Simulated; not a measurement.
# C2H6N2S at 8 levels of theory: results, times and hardware

C2H6N2S (SMILES NCN=CS) has 11 atoms, and is taken here as neutral and with spin multiplicity 1. A run at the CCSD(T)/def2-TZVPP level (250 basis functions) finished in 1.8 min, on 4 threads of an Arm Neoverse V2.

Neighbour distances include: C–S 1.75 Å, C–N 1.26 to 1.45 Å, S–H 1.34 Å, N–H 1.01 Å. Single points, run with an electronic-structure code. Hardware for each run: 4 threads of an Arm Neoverse V2.

| Method | Basis | Energy (hartree) | Correlation energy (hartree) | HOMO–LUMO gap (eV) | Dipole (D) | Wall time | Notes |
| --- | --- | --- | --- | --- | --- | --- | --- |
| PBE-D4 | def2-TZVPP (250 functions) | −587.18653 | – | 4.33 | 1.85 | 1.8 s | also forces |
| r²SCAN-D4 | def2-TZVPP (250 functions) | −587.44728 | – | 4.79 | 1.95 | 3.4 s | also forces |
| B3LYP-D4 | def2-TZVPP (250 functions) | −587.61725 | – | 6.20 | 1.99 | 3.2 s | also forces |
| PBE0-D4 | def2-TZVPP (250 functions) | −587.22755 | – | 6.67 | – | 2.1 s |  |
| ωB97X-V | def2-TZVPP (250 functions) | −587.46173 | – | 11.25 | – | 5.5 s |  |
| B2PLYP | def2-TZVPP (250 functions) | −587.29678 | – | – | – | 4.1 s | 9 frozen orbitals |
| MP2 | def2-QZVPP (478 functions) | −586.72622 | −0.98894 | – | – | 16 s | 9 frozen orbitals |
| CCSD(T) | def2-TZVPP (250 functions) | −586.72416 | −1.00717 | – | – | 1.8 min | 9 frozen orbitals |

At the same numerical settings on the same kind of machine, r²SCAN-D4/def2-TZVPP took about 1.9 times as long as PBE-D4/def2-TZVPP, and B3LYP-D4/def2-TZVPP about 1.8 times. No ratio to PBE-D4/def2-TZVPP is drawn for the other higher levels, since the runs differ in settings.

The CCSD(T)/def2-TZVPP run was launched with `dft run in.yaml --threads 4 --pin off --events-out ev --progress --plain --max-ram 10444MiB`.

Each time is the wall time of a single run on a shared host, where other jobs can slow it. The program was a development build of December 2026, and later builds may differ in speed. Unless noted, its times include a search for a lower state from other starts. Results belong to these settings; their convergence is not shown here.
